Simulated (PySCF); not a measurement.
# How long does PBE0 take for C2H4NaO2?

C2H4NaO2 has 9 atoms, and is taken here with a charge of +1 and with spin multiplicity 1. A run at the PBE0-D3(BJ)/def2-TZVP level (180 basis functions) took 5.0 s in PySCF, on 1 thread of an Arm Neoverse V1. Every run below took under a minute.

Neighbour distances: Na–O 2.13 Å, C–O 1.22 to 1.43 Å, C–H 1.09 to 1.11 Å. Single points, run with PySCF 2.14.0 (with in-house routines). Settings: def2-TZVP (180 functions); density fitting. Each one ran with 1 thread of an Arm Neoverse V1.

| Method | Energy (hartree) | HOMO–LUMO gap (eV) | Wall time |
| --- | --- | --- | --- |
| BP86-D3(BJ) | −391.30342 | 5.88 | 13 s |
| PBE-D3(BJ) | −390.91755 | 5.73 | 13 s |
| B97-2 | −391.20631 | 7.78 | 5.2 s |
| CAM-B3LYP-D3(BJ) | −391.19393 | 9.97 | 6.3 s |
| PBE0-D3(BJ) | −390.93720 | 8.08 | 5.0 s |

With matching settings and hardware, B97-2 took about 0.41 times as long as PBE-D3(BJ). A ratio under one can come from fewer iterations or a quieter host. No ratio to PBE-D3(BJ) is drawn for CAM-B3LYP-D3(BJ) or PBE0-D3(BJ), because of possibly different loads on the hosts.

Each time is the wall time of a single run on a shared host, where other jobs can slow it. Results belong to these settings; their convergence is not shown here.
